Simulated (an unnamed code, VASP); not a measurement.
# Timings for Ge2H: PBE and r²SCAN

The system is a crystal of composition Ge2H. A run at the r²SCAN level (3 atoms, 9×9×9 k mesh) needed 6.6 min in VASP, with 1 MPI rank on an Intel Xeon.

Starting cell: 3 atoms, space group I4/mmm, edges of 4.053 Å, angles of 122.2°, 122.2° and 86.2°, 15.14 Å³ per atom. Relaxation of cell and atoms, run with the unnamed code. Settings: plane waves to 420 eV with PAW; a 16×16×16 k mesh; no spin polarisation; PBE. Result: relaxed volume 14.53 Å³/atom, no gap.

Another cell: 3 atoms, space group I4/mmm, edges of 3.065, 3.065 and 4.653 Å, angles of 70.8°, 70.8° and 90°, 12.89 Å³ per atom. Single point with forces and stress, run with VASP 6.6.1. Settings: plane waves to 520 eV with PAW (Ge_d, H); a 9×9×9 k mesh; no spin polarisation; symmetry off. r²SCAN took 6.6 min with 1 MPI rank on an Intel Xeon. Result: no gap, pressure 13.1 GPa, largest force 1.589 eV/Å.

The forces show that the atoms are well away from equilibrium. The time of r²SCAN includes a first step with PBE, which took 76 s.

Each step of the r²SCAN run was launched with `mpirun -np 1 vasp_std > vasp.out`.

Times are wall-clock times, each measured once on a host shared with other jobs, which makes it rough. The results hold for the settings shown, and need not be converged.
